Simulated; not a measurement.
# How long does CCSD(T) take for AlSi2NH6?

AlSi2NH6 (SMILES [SiH3][SiH]1[NH][AlH]1) has 10 atoms, and is taken here as neutral and with spin multiplicity 1. A run at the CCSD(T)/def2-SVP level (98 basis functions) finished in 6.5 s, on 2 threads of an Arm Neoverse N1. Every run below took under a minute.

Neighbour distances include: Si–Si 2.34 Å, Al–Si 2.31 Å, Si–N 1.77 Å, Al–N 1.77 Å. Single points, computed with an electronic-structure code. Hardware for each run: 2 threads of an Arm Neoverse N1.

| Method | Basis | Energy (hartree) | Correlation energy (hartree) | HOMO–LUMO gap (eV) | Dipole (D) | Wall time | Notes |
| --- | --- | --- | --- | --- | --- | --- | --- |
| BLYP-D4 | def2-TZVPP (241 functions) | −879.81212 | – | 3.52 | – | 6.5 s |  |
| revPBE-D4 | def2-TZVPP (241 functions) | −879.65377 | – | 3.57 | – | 6.0 s |  |
| B97M-V | def2-TZVPP (241 functions) | −879.61157 | – | 3.86 | – | 31 s |  |
| r²SCAN-D4 | def2-TZVPP (241 functions) | −879.71165 | – | 3.95 | 1.54 | 16 s | also forces |
| HSE06-D4 | def2-TZVPP (241 functions) | −879.38018 | – | 4.47 | – | 11 s |  |
| PBE0-D4 | def2-TZVPP (241 functions) | −879.40299 | – | 5.22 | – | 9.5 s |  |
| ωB97X-V | def2-TZVPP (241 functions) | −879.66985 | – | 9.25 | – | 25 s |  |
| B2PLYP | def2-TZVPP (241 functions) | −879.41384 | – | – | – | 16 s | 16 frozen orbitals |
| MP2 | def2-TZVPP (241 functions) | −878.30229 | −0.53204 | – | – | 9.0 s | 16 frozen orbitals |
| RPA@PBE | def2-TZVPP (241 functions) | −878.68079 | −0.97083 | – | – | 13 s | 16 frozen orbitals |
| CCSD(T) | def2-SVP (98 functions) | −877.90667 | −0.49740 | – | – | 6.5 s | 16 frozen orbitals |

At the same numerical settings on the same kind of machine, B2PLYP/def2-TZVPP took about 2.4 times as long as BLYP-D4/def2-TZVPP, MP2/def2-TZVPP about 1.4 times and RPA@PBE/def2-TZVPP about 2.0 times. No ratio to BLYP-D4/def2-TZVPP is drawn for r²SCAN-D4/def2-TZVPP or CCSD(T)/def2-SVP, since the runs differ in settings.

The CCSD(T)/def2-SVP run was launched with `dft run in.yaml --threads 2 --pin off --events-out ev --progress --plain --max-ram 4352MiB`.

Each time is the wall time of a single run on a shared host, where other jobs can slow it. The program was a development build of December 2026, and later builds may differ in speed. Unless noted, its times include a search for a lower state from other starts. Results belong to these settings; their convergence is not shown here.
